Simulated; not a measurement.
The cost of calculations on Be13O13

Be13O13 has 26 atoms, and is taken here with a charge of +1 and with spin multiplicity 2. A run at the B3LYP-D4/def2-TZVP level (650 basis functions) needed 5.5 s, on one NVIDIA H100 GPU and 2 threads of an AMD EPYC 7R13 (Zen 3), building on an earlier run. Every run below took under ten seconds.

Neighbour distances: Be–O 1.45 to 1.76 Å, Be–Be 2.21 Å. Single points, run with an electronic-structure code. Settings: def2-TZVP (650 functions); unrestricted; no search from other starts; density fitting. Each run used one NVIDIA H100 GPU and 2 threads of an AMD EPYC 7R13 (Zen 3).

Method    Energy (hartree)  Wall time  Notes
PBE-D4    −1170.17973       4.7 s      started from an earlier run
B3LYP-D4  −1171.70932       5.5 s      started from an earlier run
PBE0-D4   −1170.19595       7.5 s

No ratio to PBE-D4 is drawn for B3LYP-D4 or PBE0-D4, because of different settings or a start from an earlier run.

The B3LYP-D4 run was launched with:
    dft run in.yaml --threads 2 --pin off --events-out ev --progress --plain --max-ram 20480MiB --backend cuda --devices 0, --max-vram 18GiB

Each time is the wall time of a single run on a host shared with other jobs, which makes it rough. Other jobs may have used the GPU too. The program was a development build of December 2026, and later builds may differ in speed. The results hold for the settings shown, and need not be converged.
